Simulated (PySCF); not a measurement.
# How long does PBE0 take for C9H12Cl4N4?

C9H12Cl4N4 (SMILES CC#N.CC#N.CC#N.CC#N.ClC(Cl)(Cl)Cl) has 29 atoms, and is taken here as neutral and with spin multiplicity 1. An NMR calculation at the PBE0/pcSseg-1 level (377 basis functions) finished in 4.0 min in PySCF, on 1 thread of an Intel Xeon Platinum 8488C (Sapphire Rapids). Every run below took under five minutes.

Neighbour distances: C–Cl 1.76 to 1.77 Å, C–N 1.14 Å, C–C 1.43 Å, C–H 1.09 Å. No bond of normal length joins its 5 pieces, which come within 2.12 Å. NMR calculation with field gradients, run with PySCF 2.14.0 (with in-house routines). Settings: pcSseg-1 (377 functions); density fitting. PBE0 took 4.0 min on 1 thread of an Intel Xeon Platinum 8488C (Sapphire Rapids). Result: mean C shielding 113.3 ppm, mean H shielding 29.09 ppm, HOMO–LUMO gap 7.41 eV.

The geometry is the same as above. TDDFT calculation with polarisability, run with PySCF 2.14.0 (with in-house routines). Settings: cc-pVDZ (314 functions); density fitting; continuum solvent, benzene. BLYP (1 singlet and 2 triplets; Tamm–Dancoff) took 94 s on 1 thread of an Intel Xeon Platinum 8488C (Sapphire Rapids). Result: lowest singlet excitation 5.11 eV, HOMO–LUMO gap 4.99 eV.

Each time is the wall time of a single run on a shared host, where other jobs can slow it. Results belong to these settings; their convergence is not shown here.
